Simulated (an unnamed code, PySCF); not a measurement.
# C3H7ClOSi: results and run times by method

C3H7ClOSi (SMILES C=CCO[SiH2]Cl) has 13 atoms, and is taken here as neutral and with spin multiplicity 1. A run at the CCSD(T)/def2-SVP level (127 basis functions) finished in the unnamed code.

Neighbour distances include: Si–Cl 2.07 Å, Si–O 1.65 Å, C–O 1.41 Å, C–C 1.33 to 1.50 Å. NMR calculations, computed with PySCF 2.14.0 (with in-house routines). Settings: pcSseg-1 (151 functions); density fitting. Each one ran with 1 thread of an Arm Neoverse N1.

| Method | Mean C shielding (ppm) | Mean H shielding (ppm) | HOMO–LUMO gap (eV) | Wall time |
| --- | --- | --- | --- | --- |
| KT3 | 75.6 | 26.20 | 5.53 | 32 s |
| PBE | 65.4 | 25.88 | 5.47 | 31 s |
| B3LYP | 64.3 | 26.23 | 7.22 | 22 s |
| B97-2 | 71.7 | 26.21 | 7.37 | 26 s |
| PBE0 | 69.9 | 26.04 | 7.67 | 25 s |

At the same numerical settings on the same kind of machine, PBE0 took about 0.80 times as long as PBE. A ratio under one can come from fewer iterations or a quieter host.

Another geometry was used too. Neighbour distances include: Si–Cl 2.08 Å, Si–O 1.65 Å, C–O 1.41 Å, C–C 1.33 to 1.50 Å. Single points, computed with the unnamed code. Hardware for each run: 2 threads of an Intel Xeon at 2.7 GHz.

| Method | Basis | Energy (hartree) | Correlation energy (hartree) | Notes |
| --- | --- | --- | --- | --- |
| MP2 | def2-TZVPP (306 functions) | −942.18190 | −1.03858 | 14 frozen orbitals |
| CCSD(T) | def2-SVP (127 functions) | −941.56109 | −0.90651 | 14 frozen orbitals |

Another geometry was used too. Neighbour distances include: Si–Cl 1.99 Å, Si–O 1.61 Å, C–O 1.40 Å, C–C 1.32 to 1.50 Å. Single point, computed with the unnamed code. Settings: def2-SVP (127 functions); no search from other starts. r²SCAN-D4 result: energy −942.94479 hartree.

The CCSD(T)/def2-SVP run was launched with `dft run input.yaml --threads 2 --pin off --max-ram 4350MiB --events-out events.jsonl --progress --plain --runs-dir runs`.

Each time is the wall time of a single run on a host shared with other jobs, which makes it rough. The results hold for the settings shown, and need not be converged.
